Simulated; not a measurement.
# C3H10O2 at 5 levels of theory: results, times and hardware

C3H10O2 (SMILES CCO.CO) has 15 atoms, and is taken here as neutral and with spin multiplicity 1. A geometry optimisation at the B3LYP-D4/def2-TZVPP level (295 basis functions) needed 3.2 min, on 4 threads of an Intel Xeon at 2.5 GHz (Skylake/Cascade Lake). Every run below took under five minutes.

Neighbour distances at the start: C–O 1.41 to 1.43 Å, C–C 1.52 Å, O–H 0.98 to 0.99 Å, C–H 1.11 to 1.12 Å. No bond of normal length joins C2H6O and CH4O, which come within 1.82 Å. Geometry optimisations, run with an electronic-structure code.

| Method | Basis | Energy (hartree) | Dipole (D) | Wall time | Hardware |
| --- | --- | --- | --- | --- | --- |
| PBE-D4 | def2-SVP (120 functions) | −270.23569 | 2.46 | 6.0 s | 4 threads, Arm Neoverse V2 |
| r²SCAN-D4 | def2-TZVPP (295 functions) | −270.73270 | 2.30 | 3.4 min | 4 threads, Intel Xeon at 2.5 GHz (Skylake/Cascade Lake) |
| HF | 6-31G* (95 functions) | −269.12043 | 2.50 | 9.7 s | 4 threads, Arm Neoverse V2 |
| B3LYP-D4 | def2-TZVPP (295 functions) | −270.91167 | 2.43 | 3.2 min | 4 threads, Intel Xeon at 2.5 GHz (Skylake/Cascade Lake) |
| PBE0-D4 | def2-TZVPP (295 functions) | −270.57981 | 2.44 | 55 s | 4 threads, Intel Xeon 6975P-C (Granite Rapids) |

No ratio to PBE-D4/def2-SVP is drawn for r²SCAN-D4/def2-TZVPP, B3LYP-D4/def2-TZVPP or PBE0-D4/def2-TZVPP, since the runs differ in hardware and settings.

The B3LYP-D4/def2-TZVPP run was launched with `dft run input.yaml --threads 4 --pin off --max-ram 10240MiB --backend cpu --events-out ev --progress --plain --runs-dir out`.

Times are wall-clock times, each measured once on a shared host, where other jobs can slow it. The times of the program are those of a development build of December 2026. Unless noted, its times include a search for a lower state from other starts. Results belong to these settings; their convergence is not shown here.
